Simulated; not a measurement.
# What HF and r²SCAN cost for CH4InN

CH4InN (SMILES C#[N+][InH3-]) has 7 atoms, and is taken here as neutral and with spin multiplicity 1. A run at the r²SCAN-D4/def2-SVP level (74 basis functions) took 1.6 s, on 1 thread of an Arm Neoverse V2. Every run below took under ten seconds.

Neighbour distances: In–N 2.27 Å, C–N 1.14 Å, In–H 1.69 Å, C–H 1.06 Å. Single points, computed with an electronic-structure code. Each one ran with 1 thread of an Arm Neoverse V2.

| Method | Basis | Energy (hartree) | Wall time | Notes |
| --- | --- | --- | --- | --- |
| r²SCAN-D4 | def2-SVP (74 functions) | −285.25432 | 1.6 s | no search from other starts; core potential |
| HF | STO-3G (41 functions) | −5776.29473 | 0.42 s |  |

No cost ratio is given, since the runs differ in settings.

The r²SCAN-D4/def2-SVP run was launched with `dft run input.yaml --threads 1 --pin off --max-ram 2610MiB --events-out events.jsonl --progress --plain --runs-dir runs`.

Each time is the wall time of a single run on a host shared with other jobs, which makes it rough. The times of the program are those of a development build of December 2026. Unless noted, its times include a search for a lower state from other starts. Results belong to these settings; their convergence is not shown here.
